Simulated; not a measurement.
# How long does RPA@HF take for C2H9PSi?

C2H9PSi (SMILES C[SiH](C)P) has 13 atoms, and is taken here as neutral and with spin multiplicity 3, which need not be its ground state. A run at the RPA@HF/6-31G level (62 basis functions) took 1.5 s, on 4 threads of an AMD EPYC 9R45 (Zen 5). Every run below took under a minute.

Neighbour distances include: Si–P 2.26 Å, Si–C 1.87 Å, P–H 1.42 Å, Si–H 1.49 Å. Single point, run with an electronic-structure code. Settings: aug-cc-pVTZ (399 functions); unrestricted. wPBEh took 43 s on 4 threads of an AMD EPYC 9R45 (Zen 5). Result: energy −712.03730 hartree.

Another geometry was used too. Neighbour distances include: Si–P 2.37 Å, Si–C 1.97 Å, P–H 1.49 Å, Si–H 1.57 Å. The geometry need not be a minimum. Single point, computed with an electronic-structure code. Settings: 6-31G (62 functions); restricted open-shell; density fitting. RPA@HF (12 frozen orbitals) took 1.5 s on 4 threads of an AMD EPYC 9R45 (Zen 5). Result: energy −710.65792 hartree, correlation energy −0.37097 hartree.

The RPA@HF/6-31G run was launched with `dft run in.yaml --threads 4 --pin off --events-out ev --progress --plain --max-ram 10444MiB`.

Times are wall-clock times, each measured once on a shared host, where other jobs can slow it. The times of the program are those of a development build of December 2026. Unless noted, its times include a search for a lower state from other starts. The results hold for the settings shown, and need not be converged.
